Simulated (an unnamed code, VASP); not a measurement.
# Timings for InP47: PBEsol, HSE06 and more

The system is a slab of composition InP47. A run at the HSE06 level (48 atoms, 1×1×1 k mesh) needed 27 s in the unnamed code, on one NVIDIA GB300 GPU and 8 threads of an Arm Neoverse V2.

Cell: 48 atoms, edges of 13.141, 13.298 and 18.000 Å, angles of 90°. Single points with forces, populations and analysis of states, run with the unnamed code. Settings: a 1×1×1 k mesh; no spin polarisation. Each one ran with one NVIDIA GB300 GPU and 8 threads of an Arm Neoverse V2.

| Method | Basis | Gap (eV) | Largest force (eV/Å) | Wall time |
| --- | --- | --- | --- | --- |
| r²SCAN | PAW, 500 eV | 1.02 | 0.340 | 8.9 s |
| HSE06 | PAW, 420 eV | 1.48 | 0.320 | 27 s |

No ratio is drawn from the two times, since the runs differ in settings.

The cell is the same as above. Single points with forces, stress and fields on a grid, run with VASP 6.6.1. Settings: plane waves to 520 eV with PAW (In_d, P); a 1×1×1 k mesh; no spin polarisation.

| Method | Gap (eV) | Largest force (eV/Å) | Hardware |
| --- | --- | --- | --- |
| PBEsol | 0.85 | 0.043 | 1 MPI rank, AMD EPYC 7R43 (Zen 3) |
| r²SCAN | 1.04 | 0.443 | 1 MPI rank, Intel Xeon Platinum 8488C (Sapphire Rapids) |

From PBEsol to r²SCAN the gap goes from 0.85 to 1.04 eV. r²SCAN includes a first step with PBE.

Each step of the r²SCAN (VASP) run was launched with `mpirun -np 1 vasp_gam > vasp.out`.

Times are wall-clock times, each measured once on a shared host, where other jobs can slow it. Other jobs may have used the GPU too. The times of the unnamed code are those of a development build of December 2026. Gaps lie between the cell's highest filled and lowest empty level on the k mesh. The results hold for the settings shown, and need not be converged.
